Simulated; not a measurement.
# WN3H4Cl: results and run times by method

WN3H4Cl has 9 atoms, and is taken here as neutral and with spin multiplicity 3, which need not be its ground state. A run at the CCSD(T)/def2-SVP level (112 basis functions) took 1.9 min, on 2 threads of an Arm Neoverse V1.

Neighbour distances: W–Cl 2.35 Å, W–N 1.81 to 1.94 Å, N–H 1.02 Å. Single points, computed with an electronic-structure code. Settings: unrestricted; core potential. Each one ran with 2 threads of an Arm Neoverse V1.

| Method | Basis | Energy (hartree) | Correlation energy (hartree) | Wall time | Notes |
| --- | --- | --- | --- | --- | --- |
| MP2 | def2-TZVPP (247 functions) | −692.95440 | −1.24724 | 33 s | 8 frozen orbitals |
| CCSD(T) | def2-SVP (112 functions) | −692.32373 | −1.00534 | 1.9 min | 8 frozen orbitals |

No cost ratio is given, since the runs differ in settings. ⟨S²⟩ of the unrestricted determinant reaches 2.25, against 2.00 for a pure spin state.

Another geometry was used too. Neighbour distances: W–Cl 2.32 Å, W–N 1.75 to 1.94 Å, N–H 1.01 to 1.02 Å. Single point, run with an electronic-structure code. Settings: def2-TZVPD (236 functions); unrestricted; core potential. PBE0 took 72 s on 2 threads of an Arm Neoverse V1. Result: energy −693.68043 hartree.

The CCSD(T)/def2-SVP run was launched with `dft run input.yaml --threads 2 --pin off --max-ram 5220MiB --events-out events.jsonl --progress --plain --runs-dir runs`.

Each time is the wall time of a single run on a host shared with other jobs, which makes it rough. The times of the program are those of a development build of December 2026. Unless noted, its times include a search for a lower state from other starts. The results hold for the settings shown, and need not be converged.
